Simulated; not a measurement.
# The cost of calculations on Zn2B3

The system is a crystal of composition Zn2B3. A run at the r²SCAN level (5 atoms, 12×12×12 k mesh) needed 33 s, on 1 thread of an Arm Neoverse V1. Every run below took under five minutes.

Cell: 5 atoms, space group R-3m, edges of 5.731 Å, angles of 34.9°, 10.99 Å³ per atom. Single points with forces and stress, computed with an electronic-structure code. Settings: a 12×12×12 k mesh; no spin polarisation. Each run used 1 thread of an Arm Neoverse V1.
- PBE (plane waves to 420 eV with PAW; also bands on a path, DOS, Bader charges and populations): 72 s; no gap, pressure 0.0 GPa, largest force 0.003 eV/Å
- r²SCAN (plane waves to 500 eV with PAW): 33 s; no gap, pressure −2.1 GPa, largest force 0.040 eV/Å

No cost ratio is given, since the runs differ in settings.

The r²SCAN run was launched with `dft run input.yaml --threads 1 --pin off --max-ram 2560MiB --backend cpu --events-out ev --progress --plain --runs-dir out`.

Each time is the wall time of a single run on a shared host, where other jobs can slow it. The program was a development build of December 2026, and later builds may differ in speed. Results belong to these settings; their convergence is not shown here.
